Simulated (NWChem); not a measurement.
# How long does PBE0 take for WO4?

WO4 (SMILES [O]=[W-3](=[O])(=[O])=[O]) has 5 atoms, and is taken here with a charge of −3 and with spin multiplicity 2. A run at the PBE0/def2-SVP level (88 basis functions) needed 59 s in NWChem, on 1 thread of an Intel Xeon Platinum 8488C (Sapphire Rapids). Every run below took under a minute.

Neighbour distances: W–O 1.97 to 1.98 Å. Single points with forces, computed with NWChem 7.3.0. Settings: def2-SVP (88 functions); unrestricted; core potential. Each one ran with 1 thread of an Intel Xeon Platinum 8488C (Sapphire Rapids).

| Method | Energy (hartree) | Wall time |
| --- | --- | --- |
| HF | −365.12929 | 53 s |
| PBE0 | −367.09531 | 59 s |

No cost ratio is given, since the runs differ in settings. The highest filled level lies above zero in at least one run, where the extra charge is then held only by the finite basis.

The PBE0 run was launched with `nwchem m1.nw > m1.out`.

Times are wall-clock times, each measured once on a host shared with other jobs, which makes it rough. The results hold for the settings shown, and need not be converged.
